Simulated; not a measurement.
# C2H3BrO2: results and run times by method

C2H3BrO2 (SMILES O=CC(O)Br) has 8 atoms, and is taken here as neutral and with spin multiplicity 1. A run at the CCSD(T)/def2-TZVPP level (214 basis functions) needed 2.2 min, on 4 threads of an Arm Neoverse V2. Every run below took under five minutes.

Neighbour distances include: C–Br 2.02 Å, C–O 1.20 to 1.34 Å, C–C 1.51 Å, O–H 0.97 Å. Single points, computed with an electronic-structure code. Each one ran with 4 threads of an Arm Neoverse V2.

| Method | Basis | Energy (hartree) | Correlation energy (hartree) | HOMO–LUMO gap (eV) | Dipole (D) | Wall time | Notes |
| --- | --- | --- | --- | --- | --- | --- | --- |
| LDA | def2-TZVPP (214 functions) | −2797.36982 | – | 3.64 | – | 0.95 s |  |
| BLYP-D4 | def2-TZVPP (214 functions) | −2802.69493 | – | 3.76 | – | 1.4 s |  |
| B97M-V | def2-TZVPP (214 functions) | −2802.19629 | – | 4.48 | – | 7.5 s |  |
| r²SCAN-D4 | def2-TZVPP (214 functions) | −2802.57399 | – | 4.21 | 1.68 | 3.3 s | also forces |
| HSE06-D4 | def2-TZVPP (214 functions) | −2802.15365 | – | 5.44 | – | 2.6 s |  |
| PBE0-D4 | def2-TZVPP (214 functions) | −2802.16017 | – | 6.23 | – | 2.4 s |  |
| r²SCAN0-D4 | def2-TZVPP (214 functions) | −2802.53609 | – | 6.52 | – | 4.2 s |  |
| PBE-QIDH | def2-TZVPP (214 functions) | −2801.80950 | – | – | – | 4.8 s | 13 frozen orbitals |
| MP2 | def2-QZVPP (407 functions) | −2801.20658 | −1.44459 | – | – | 18 s | 13 frozen orbitals |
| RPA@PBE | def2-TZVPP (214 functions) | −2801.26792 | −1.63195 | – | – | 4.3 s | 13 frozen orbitals |
| CCSD(T) | def2-TZVPP (214 functions) | −2800.82956 | −1.12708 | – | – | 2.2 min | 13 frozen orbitals |

With matching settings and hardware, PBE-QIDH/def2-TZVPP took about 3.4 times as long as BLYP-D4/def2-TZVPP, RPA@PBE/def2-TZVPP about 3.0 times and CCSD(T)/def2-TZVPP about 96 times. No ratio to BLYP-D4/def2-TZVPP is drawn for r²SCAN-D4/def2-TZVPP or MP2/def2-QZVPP, since the runs differ in settings.

The CCSD(T)/def2-TZVPP run was launched with `dft run in.yaml --threads 4 --pin off --events-out ev --progress --plain --max-ram 10444MiB`.

Each time is the wall time of a single run on a host shared with other jobs, which makes it rough. The times of the program are those of a development build of December 2026. Unless noted, its times include a search for a lower state from other starts. The results hold for the settings shown, and need not be converged.
